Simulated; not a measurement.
# C6H5NO2 at 3 levels of theory: results, times and hardware

C6H5NO2 (SMILES C#Cc1nc(OC)co1) has 14 atoms, and is taken here as neutral and with spin multiplicity 1. A run at the CCSD(T)/def2-SVP level (151 basis functions) needed 2.1 min, on 2 threads of an Intel Xeon at 2.5 GHz (Skylake/Cascade Lake). Every run below took under five minutes.

Neighbour distances: C–O 1.33 to 1.41 Å, C–N 1.31 to 1.36 Å, C–C 1.21 to 1.42 Å, C–H 1.07 to 1.10 Å. Single points, run with an electronic-structure code. Hardware for each run: 2 threads of an Intel Xeon at 2.5 GHz (Skylake/Cascade Lake).
- MP2 (def2-TZVPP, 349 functions; 9 frozen orbitals): 42 s; energy −435.94563 hartree, correlation energy −1.59370 hartree
- CCSD(T) (def2-SVP, 151 functions; 9 frozen orbitals): 2.1 min; energy −435.23513 hartree, correlation energy −1.38391 hartree

No cost ratio is given, since the runs differ in settings.

Another geometry was used too. Neighbour distances: C–O 1.34 to 1.42 Å, C–N 1.31 to 1.36 Å, C–C 1.20 to 1.41 Å, C–H 1.05 to 1.09 Å. Single point, run with an electronic-structure code. Settings: def2-SVP (151 functions); no search from other starts. r²SCAN-D4 took 5.7 s on 2 threads of an Intel Xeon at 2.5 GHz (Skylake/Cascade Lake). Result: energy −436.17861 hartree, HOMO–LUMO gap 3.57 eV.

The CCSD(T)/def2-SVP run was launched with `dft run input.yaml --threads 2 --pin off --max-ram 5220MiB --events-out events.jsonl --progress --plain --runs-dir runs`.

Each time is the wall time of a single run on a shared host, where other jobs can slow it. The program was a development build of December 2026, and later builds may differ in speed. Unless noted, its times include a search for a lower state from other starts. The results hold for the settings shown, and need not be converged.
